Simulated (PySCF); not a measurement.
# What PBE and PBE0 cost for C7H10F

C7H10F (SMILES C=C(C)C=C(F)[CH+]C) has 18 atoms, and is taken here with a charge of +1 and with spin multiplicity 1. An NMR calculation at the PBE0/pcSseg-1 level (186 basis functions) needed 47 s in PySCF, on 1 thread of an Intel Xeon at 2.7 GHz. Every run below took under a minute.

Neighbour distances: C–F 1.33 Å, C–C 1.36 to 1.49 Å, C–H 1.08 to 1.10 Å. NMR calculations with field gradients and a triplet excitation, computed with PySCF 2.14.0 (with in-house routines). Settings: pcSseg-1 (186 functions); density fitting. Hardware for each run: 1 thread of an Intel Xeon at 2.7 GHz.

| Method | Mean C shielding (ppm) | Mean H shielding (ppm) | HOMO–LUMO gap (eV) | Wall time | Notes |
| --- | --- | --- | --- | --- | --- |
| PBE | 45.1 | 26.42 | 2.11 | 25 s | continuum solvent, acetonitrile |
| PBE0 | 48.1 | 26.45 | 3.66 | 47 s |  |

No cost ratio is given, since the runs differ in settings.

Each time is the wall time of a single run on a shared host, where other jobs can slow it. Results belong to these settings; their convergence is not shown here.
